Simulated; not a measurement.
# The cost of calculations on ZnSn3

The system is a crystal of composition ZnSn3. A relaxation of cell and atoms at the r²SCAN level (4 atoms, 6×6×4 k mesh) finished in 46 s, on 1 thread of a virtual AMD Turin (Zen 5).

Starting cell: 4 atoms, space group P6/mmm, edges of 4.853, 4.853 and 5.122 Å, angles of 90°, 90° and 120°, 26.12 Å³ per atom. Relaxations of cell and atoms, run with an electronic-structure code. Settings: a 6×6×4 k mesh; no spin polarisation.

| Method | Basis | Relaxed volume (Å³/atom) | Gap (eV) | Wall time | Hardware |
| --- | --- | --- | --- | --- | --- |
| PBE | PAW, 420 eV | 31.73 | none | 31 s | 1 thread, Arm Neoverse V1 |
| r²SCAN | PAW, 500 eV | 30.37 | none | 46 s | 1 thread, virtual AMD Turin (Zen 5) |

No ratio is drawn from the two times, since the runs differ in hardware and settings.

The r²SCAN run was launched with `dft run input.yaml --threads 1 --pin off --max-ram 3072MiB --backend cpu --events-out ev --progress --plain --runs-dir out`.

Each time is the wall time of a single run on a host shared with other jobs, which makes it rough. The program was a development build of December 2026, and later builds may differ in speed. Results belong to these settings; their convergence is not shown here.
